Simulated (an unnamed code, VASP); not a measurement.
# How long does HSE06 take for AlSi15O31?

The system is a supercell of composition AlSi15O31 with a charge of −1 per cell. A run at the HSE06 level (47 atoms, 1×1×1 k mesh) finished in 20 s in the unnamed code, on 8 threads of an Arm Neoverse V2, building on an earlier run.

Cell: 47 atoms, edges of 10.098 Å, angles of 119.6°, 119.6° and 90.7°, 15.59 Å³ per atom. Single points with forces, computed with the unnamed code. Settings: a 1×1×1 k mesh; no spin polarisation. Each run used 8 threads of an Arm Neoverse V2.

| Method | Basis | Gap (eV) | Largest force (eV/Å) | Wall time | Notes |
| --- | --- | --- | --- | --- | --- |
| PBE | PAW (an earlier set), 420 eV | 4.47 | 0.009 | 1.4 s | started from an earlier run |
| r²SCAN | PAW (an earlier set), 500 eV | 4.90 | 0.426 | 5.0 s |  |
| HSE06 | PAW (an earlier set), 420 eV | 5.74 | 0.501 | 20 s | started from an earlier run; also populations and analysis of states |

No ratio to PBE is drawn for r²SCAN or HSE06, since the runs differ in settings. The gap is 1.27 eV wider with HSE06 than with PBE.

The cell is the same as above. Single points with forces and stress, computed with VASP 6.6.1. Settings: a 1×1×1 k mesh; no spin polarisation.

| Method | Basis | Largest force (eV/Å) | Notes |
| --- | --- | --- | --- |
| PBE | PAW (Al, O, Si), 520 eV | 0.072 |  |
| r²SCAN | PAW (Al, O, Si), 580 eV | 0.390 |  |
| HSE06 | PAW (Al, O, Si), 520 eV | 0.495 | PRECFOCK = Fast |

The HSE06 (unnamed code) run was launched with `dft run input.yaml --threads 8 --pin off --max-ram 18841MiB --backend cpu --events-out ev --progress --plain --runs-dir out`.

Each time is the wall time of a single run on a host shared with other jobs, which makes it rough. The times of the unnamed code are those of a development build of December 2026. Gaps lie between the cell's highest filled and lowest empty level on the k mesh. The 1×1×1 mesh is coarse, and a denser one would cost more. The results hold for the settings shown, and need not be converged.
